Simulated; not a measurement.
# B33P31: results and run times by method

The system is a supercell of composition B33P31 with a charge of −1 per cell. A run at the HSE06 level (64 atoms, 1×1×1 shifted k mesh) took 3.2 min, on 7 threads of an Arm Neoverse V2. Every run below took under five minutes.

Starting cell: 64 atoms, edges of 9.040 Å, angles of 90°, 11.54 Å³ per atom. Relaxation of the atoms, computed with an electronic-structure code. Further output: populations. Settings: plane waves to 420 eV with PAW; a 1×1×1 shifted k mesh; spin-polarised; symmetry off. PBEsol took 40 s on 7 threads of an Arm Neoverse V2. Result: gap 0.22 eV, net moment 1.00 μB.

Cell: 64 atoms, edges of 9.040 Å, angles of 90°, 11.54 Å³ per atom. Its atoms' positions may differ from those above. Single point with forces, populations and analysis of states, run with an electronic-structure code. Settings: plane waves to 420 eV with PAW; a 1×1×1 shifted k mesh; spin-polarised; symmetry off. HSE06 took 3.2 min on 7 threads of an Arm Neoverse V2. Result: largest force 0.539 eV/Å.

At one k point in this cell, the results of HSE06 may be off. The forces show that the atoms are well away from equilibrium.

The HSE06 run was launched with `dft run in.yaml --threads 7 --pin off --max-ram 13300MiB --runs-dir r --events-out ev --progress --plain`.

Each time is the wall time of a single run on a host shared with other jobs, which makes it rough. The times of the program are those of a development build of December 2026. With spin, its times can include a search for a lower state. Gaps lie between the cell's highest filled and lowest empty level on the k mesh. Results belong to these settings; their convergence is not shown here.
